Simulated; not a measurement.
How long does CCSD(T) take for C4H9BO?

C4H9BO (SMILES BCC(C)C=O) has 15 atoms, and is taken here as neutral and with spin multiplicity 1. A run at the CCSD(T)/def2-SVP level (129 basis functions) took 58 s, on 2 threads of an Intel Xeon at 2.5 GHz (Skylake/Cascade Lake). Every run below took under a minute.

Neighbour distances include: C–O 1.21 Å, C–C 1.52 to 1.54 Å, B–C 1.56 Å, C–H 1.11 to 1.14 Å. Single points, computed with an electronic-structure code. Each one ran with 2 threads of an Intel Xeon at 2.5 GHz (Skylake/Cascade Lake).

Method   Basis                       Energy (hartree)  Correlation energy (hartree)  Wall time  Notes
MP2      def2-TZVPP (312 functions)  −257.33539        −1.01070                      31 s       6 frozen orbitals
CCSD(T)  def2-SVP (129 functions)    −256.95395        −0.91672                      58 s       6 frozen orbitals

No ratio is drawn from the two times, since the runs differ in settings.

Another geometry was used too. Neighbour distances include: C–O 1.20 Å, C–C 1.50 to 1.54 Å, B–C 1.57 Å, C–H 1.09 to 1.11 Å. Single point, run with an electronic-structure code. Settings: def2-SVP (129 functions); no search from other starts. r²SCAN-D4 took 6.3 s on 2 threads of an Intel Xeon at 2.5 GHz (Skylake/Cascade Lake). Result: energy −257.52983 hartree, HOMO–LUMO gap 3.97 eV.

The CCSD(T)/def2-SVP run was launched with:
    dft run input.yaml --threads 2 --pin off --max-ram 5220MiB --events-out events.jsonl --progress --plain --runs-dir runs

Times are wall-clock times, each measured once on a host shared with other jobs, which makes it rough. The times of the program are those of a development build of December 2026. Unless noted, its times include a search for a lower state from other starts. Results belong to these settings; their convergence is not shown here.
